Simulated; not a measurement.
# Timings for K3CuAl12: PBEsol and r²SCAN

The system is a crystal of composition K3CuAl12. A relaxation of cell and atoms at the r²SCAN level (16 atoms, 6×6×4 k mesh) took 3.6 min, on 2 threads of an Intel Xeon 6975P-C (Granite Rapids). Every run below took under five minutes.

Starting cell: 16 atoms, space group P4/mmm, edges of 6.051, 6.051 and 8.773 Å, angles of 90°, 20.08 Å³ per atom. Relaxation of cell and atoms, run with an electronic-structure code. Further output: fields on a grid. Settings: plane waves to 500 eV with PAW; a 6×6×4 k mesh; no spin polarisation. r²SCAN took 3.6 min on 2 threads of an Intel Xeon 6975P-C (Granite Rapids). Result: relaxed volume 20.51 Å³/atom, no gap.

Starting cell: 16 atoms, space group P4/mmm, edges of 6.052, 6.052 and 8.712 Å, angles of 90°, 19.94 Å³ per atom. Relaxation of cell and atoms, computed with an electronic-structure code. Settings: plane waves to 420 eV with PAW; a 6×6×4 k mesh; no spin polarisation. PBEsol took 85 s on 2 threads of an AMD EPYC 7R43 (Zen 3). Result: relaxed volume 20.25 Å³/atom, no gap.

The r²SCAN run was launched with `dft run input.yaml --threads 2 --pin off --max-ram 5120MiB --backend cpu --events-out ev --progress --plain --runs-dir out`.

Times are wall-clock times, each measured once on a host shared with other jobs, which makes it rough. The times of the program are those of a development build of December 2026. The results hold for the settings shown, and need not be converged.
